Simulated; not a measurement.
# BSi12N16: results and run times by method

The system is a supercell of composition BSi12N16 with a charge of +2 per cell. A run at the HSE06 level (29 atoms, 1×1×1 shifted k mesh) finished in 24 s, on 8 threads of an Arm Neoverse V1, building on an earlier run. Every run below took under a minute.

Cell: 29 atoms, edges of 7.663, 7.663 and 5.852 Å, angles of 90°, 90° and 120°, 10.26 Å³ per atom. Single points with forces, computed with an electronic-structure code. Settings: a 1×1×1 shifted k mesh; spin-polarised; total moment held. Each one ran with 8 threads of an Arm Neoverse V1.
- PBE (plane waves to 550 eV with PAW (an earlier set)): 3.8 s; gap 1.96 eV, largest force 0.012 eV/Å, net moment 1.00 μB
- r²SCAN (plane waves to 500 eV with PAW (an earlier set)): 6.9 s; gap 2.62 eV, largest force 0.192 eV/Å, net moment 1.00 μB
- HSE06 (plane waves to 420 eV with PAW (an earlier set); started from an earlier run; also populations, field gradients and analysis of states): 24 s; gap 3.46 eV, largest force 0.405 eV/Å, net moment 1.00 μB

No ratio to PBE is drawn for r²SCAN or HSE06, since the runs differ in settings.

The HSE06 run was launched with `dft run input.yaml --threads 8 --pin off --max-ram 19783MiB --backend cpu --events-out ev --progress --plain --runs-dir out`.

Each time is the wall time of a single run on a host shared with other jobs, which makes it rough. The times of the program are those of a development build of December 2026. With spin, its times can include a search for a lower state. Gaps lie between the cell's highest filled and lowest empty level on the k mesh. The 1×1×1 mesh is coarse, and a denser one would cost more. The results hold for the settings shown, and need not be converged.
